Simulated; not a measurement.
# Cd3S5 at 2 levels of theory: results, times and hardware

The system is a crystal of composition Cd3S5. A run at the r²SCAN level (8 atoms, 12×12×4 k mesh) needed 25 s, on 1 thread of an AMD EPYC 9R45 (Zen 5). Every run below took under a minute.

Cell: 8 atoms, space group P-3m1, edges of 4.103, 4.103 and 12.492 Å, angles of 90°, 90° and 120°, 22.77 Å³ per atom. Single points with forces and stress, run with an electronic-structure code. Settings: no spin polarisation. Each run used 1 thread of an AMD EPYC 9R45 (Zen 5).

| Method | Basis | k mesh | Gap (eV) | Pressure (GPa) | Largest force (eV/Å) | Wall time |
| --- | --- | --- | --- | --- | --- | --- |
| PBE | PAW, 420 eV | 6×6×2 | none | 0.0 | 0.011 | 2.9 s |
| r²SCAN | PAW, 500 eV | 12×12×4 | 0.16 | −1.7 | 0.139 | 25 s |

No cost ratio is given, since the runs differ in settings.

The r²SCAN run was launched with `dft run input.yaml --threads 1 --pin off --max-ram 2560MiB --backend cpu --events-out ev --progress --plain --runs-dir out`.

Each time is the wall time of a single run on a shared host, where other jobs can slow it. The program was a development build of December 2026, and later builds may differ in speed. Gaps are read on the k mesh, which can miss the band edges. The results hold for the settings shown, and need not be converged.
